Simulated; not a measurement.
# C9H10: results and run times by method

C9H10 (SMILES C=CC1=CC=C(C=C)C1) has 19 atoms, and is taken here as neutral and with spin multiplicity 1. A run at the r²SCAN-D4/def2-SVP level (176 basis functions) finished in 2.5 s, on 2 threads of an Intel Xeon 6975P-C (Granite Rapids).

Neighbour distances: C–C 1.33 to 1.50 Å, C–H 1.08 to 1.09 Å. Single points, computed with an electronic-structure code. Hardware for each run: 2 threads of an Intel Xeon 6975P-C (Granite Rapids).
- r²SCAN-D4 (def2-SVP, 176 functions; no search from other starts): 2.5 s; energy −348.44766 hartree, HOMO–LUMO gap 2.54 eV
- HF (STO-3G, 55 functions): 0.32 s; energy −342.34358 hartree

No ratio is drawn from the two times, since the runs differ in settings.

The r²SCAN-D4/def2-SVP run was launched with `dft run input.yaml --threads 2 --pin off --max-ram 5220MiB --events-out events.jsonl --progress --plain --runs-dir runs`.

Each time is the wall time of a single run on a shared host, where other jobs can slow it. The times of the program are those of a development build of December 2026. Unless noted, its times include a search for a lower state from other starts. Results belong to these settings; their convergence is not shown here.
